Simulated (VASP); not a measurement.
# The cost of calculations on Sc3MoS2

The system is an interface cell of composition Sc3MoS2. A run at the r²SCAN level (6 atoms, 12×12×1 k mesh) took 19 min in VASP, with 1 MPI rank on an AMD EPYC (Zen 5).

Cell: 6 atoms, edges of 3.183, 3.183 and 25.207 Å, angles of 90°, 90° and 120°. Single point with forces and stress, run with VASP 6.6.1. Settings: plane waves to 440 eV with PAW (Mo_sv, S, Sc_sv); a 12×12×1 k mesh; no spin polarisation. r²SCAN took 19 min with 1 MPI rank on an AMD EPYC (Zen 5). Result: no gap, largest force 0.044 eV/Å.

The time of r²SCAN includes a first step with PBE, which took 5.1 min.

Another structure of this composition: 6 atoms, edges of 3.120, 3.120 and 24.833 Å, angles of 90°, 90° and 120°. Single point with forces, stress and fields on a grid, computed with VASP 6.6.1. Settings: plane waves to 400 eV with PAW (Mo_sv, S, Sc_sv); a 12×12×1 k mesh; no spin polarisation. LDA took 3.8 min with 1 MPI rank on an Intel Xeon. Result: no gap, largest force 0.016 eV/Å.

Each step of the r²SCAN run was launched with `mpirun -np 1 vasp_std > vasp.out`.

Times are wall-clock times, each measured once on a shared host, where other jobs can slow it. Results belong to these settings; their convergence is not shown here.
